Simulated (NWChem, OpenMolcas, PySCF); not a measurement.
# C2H4ClF: results and run times by method

C2H4ClF has 8 atoms, and is taken here with a charge of −1 and with spin multiplicity 2.

Neighbour distances: C–Cl 1.78 Å, C–F 1.38 Å, C–C 1.50 Å, C–H 1.09 to 1.10 Å. Single points, computed with PySCF 2.14.0. Settings: unrestricted.

| Method | Basis | Energy (hartree) | Wall time | Hardware | Notes |
| --- | --- | --- | --- | --- | --- |
| BLYP | 6-311+G** (120 functions) | −638.62631 | 67 s | 1 thread, Arm Neoverse V2 |  |
| PBE | 6-311+G** (120 functions) | −638.29243 | 67 s | 1 thread, Arm Neoverse V2 |  |
| M06-L | 6-311+G** (120 functions) | −638.62999 | 3.7 min | 1 thread, Arm Neoverse V2 |  |
| r²SCAN | 6-311+G** (120 functions) | −638.55673 | 2.6 min | 1 thread, Arm Neoverse V2 |  |
| HF | 3-21G (48 functions) | −633.65871 | 1.2 s | 1 thread, Arm Neoverse V1 |  |
| B3LYP | 6-311+G** (120 functions) | −638.70126 | 71 s | 1 thread, Arm Neoverse V2 |  |
| CAM-B3LYP | 6-311+G** (120 functions) | −638.62415 | 2.0 min | 1 thread, Arm Neoverse V2 |  |
| PBE0 | 6-311+G** (120 functions) | −638.33704 | 66 s | 1 thread, Arm Neoverse V2 |  |
| B2PLYP | 6-311+G** (120 functions) | −638.37261 | 88 s | 1 thread, Arm Neoverse V1 | 8 frozen orbitals |

At the same numerical settings on the same kind of machine, PBE0/6-311+G** took about 0.30 times as long as M06-L/6-311+G**. A ratio under one can come from fewer iterations or a quieter host. No ratio to M06-L/6-311+G** is drawn for B2PLYP/6-311+G**, since the runs differ in hardware. The highest filled level lies above zero in at least one run, where the extra charge is then held only by the finite basis.

The geometry is the same as above. Single points, run with NWChem 7.3.0. Settings: 6-311+G** (120 functions); unrestricted. Each one ran with 1 thread of an Intel Xeon 6975P-C (Granite Rapids).

| Method | Energy (hartree) | Correlation energy (hartree) | Notes |
| --- | --- | --- | --- |
| PBE | −638.29243 | – |  |
| r²SCAN | −638.55676 | – |  |
| HF | −636.99705 | – |  |
| PBE0 | −638.33704 | – |  |
| MP2 | −637.64781 | −0.65076 | 8 frozen orbitals |

The highest filled level lies above zero in at least one run, where the extra charge is then held only by the finite basis.

The geometry is the same as above. Single points, computed with OpenMolcas 26.06. Settings: 6-311+G** (120 functions); unrestricted. Hardware for each run: 1 thread of an Arm Neoverse V2.

| Method | Energy (hartree) |
| --- | --- |
| PBE | −638.29243 |
| r²SCAN | −638.55671 |
| HF | −636.99705 |
| B3LYP | −638.70126 |

The highest filled level lies above zero in at least one run, where the extra charge is then held only by the finite basis.

The MP2/6-311+G** run was launched with `python run.py`.

Times are wall-clock times, each measured once on a shared host, where other jobs can slow it. The results hold for the settings shown, and need not be converged.
